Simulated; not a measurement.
# How long does CCSDT(Q) take for CHAlB?

CHAlB has 4 atoms, and is taken here with a charge of +1 and with spin multiplicity 3, which need not be its ground state. A run at the CCSDT(Q)/cc-pVDZ level (51 basis functions) finished in 44 s, on 1 thread of an Intel Xeon at 2.6 GHz. Every run below took under a minute.

Neighbour distances: Al–C 1.88 Å, Al–B 2.27 Å, B–C 1.41 Å, C–H 1.08 Å. Single points, computed with an electronic-structure code. Settings: cc-pVDZ (51 functions). Each run used 1 thread of an Intel Xeon at 2.6 GHz.

| Method | Energy (hartree) | Correlation energy (hartree) | Wall time | Notes |
| --- | --- | --- | --- | --- |
| LDA | −303.81421 | – | 1.6 s | unrestricted |
| PBE | −305.29558 | – | 3.2 s | unrestricted |
| r²SCAN | −305.46058 | – | 7.0 s | unrestricted; also forces |
| HF | −304.64658 | – | 2.0 s | unrestricted |
| B3LYP | −305.54368 | – | 1.8 s | unrestricted |
| BHLYP | −305.49019 | – | 2.0 s | unrestricted |
| ωB97M-V | −305.48038 | – | 7.5 s | unrestricted; also forces |
| B2PLYP | −305.33529 | – | 6.0 s | 7 frozen orbitals; unrestricted |
| MP2 | −304.85374 | −0.21170 | 2.4 s | 7 frozen orbitals; restricted open-shell |
| RPA@PBE | −305.00390 | −0.38069 | 4.9 s | 7 frozen orbitals; unrestricted |
| SC-NEVPT2(10,10) | −304.84835 | – | 19 s | frozen core; restricted open-shell |
| BCCD | −304.87435 | −0.22777 | 12 s | 7 frozen orbitals; unrestricted |
| CCSD(T) | −304.88722 | −0.24065 | 14 s | 7 frozen orbitals; unrestricted; also forces |
| CCSDT(Q) | −304.88972 | −0.24314 | 44 s | 7 frozen orbitals; unrestricted |

No ratio to PBE is drawn for the higher levels, because of different settings or searches for a lower state. CCSDT(Q) lies 2.50 millihartree below CCSD(T).

The CCSDT(Q) run was launched with `dft run in.yaml --threads 1 --pin off --events-out ev --progress --plain --max-ram 2393MiB`.

Times are wall-clock times, each measured once on a host shared with other jobs, which makes it rough. The times of the program are those of a development build of December 2026. Unless noted, its times include a search for a lower state from other starts. Results belong to these settings; their convergence is not shown here.
